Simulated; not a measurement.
# Li5SbS4: results and run times by method

The system is a crystal of composition Li5SbS4. A relaxation of cell and atoms at the r²SCAN+rVV10 level (10 atoms, 8×8×8 k mesh) needed 2.9 min, on 4 threads of an Intel Xeon at 2.5 GHz (Skylake/Cascade Lake). Every run below took under five minutes.

Starting cell: 10 atoms, space group Immm, edges of 7.761 Å, angles of 151.1°, 125.9° and 62.5°, 18.13 Å³ per atom. Relaxation of cell and atoms, computed with an electronic-structure code. Settings: plane waves to 500 eV with PAW; an 8×8×8 k mesh; no spin polarisation. r²SCAN+rVV10 took 2.9 min on 4 threads of an Intel Xeon at 2.5 GHz (Skylake/Cascade Lake). Result: relaxed volume 18.34 Å³/atom, gap 1.57 eV.

Starting cell: 10 atoms, space group Immm, edges of 7.874 Å, angles of 151.2°, 126° and 62.3°, 18.85 Å³ per atom. Relaxation of cell and atoms, computed with an electronic-structure code. Further output: fields on a grid. Settings: plane waves to 420 eV with PAW; an 8×8×8 k mesh; no spin polarisation. PBE-D3(BJ) took 3.6 min on 2 threads of an AMD EPYC (Zen 3). Result: relaxed volume 17.59 Å³/atom, gap 1.36 eV.

The r²SCAN+rVV10 run was launched with `dft run input.yaml --threads 4 --pin off --max-ram 4608MiB --backend cpu --events-out ev --progress --plain --runs-dir out`.

Each time is the wall time of a single run on a shared host, where other jobs can slow it. The times of the program are those of a development build of December 2026. Gaps are read on the k mesh, which can miss the band edges. The results hold for the settings shown, and need not be converged.
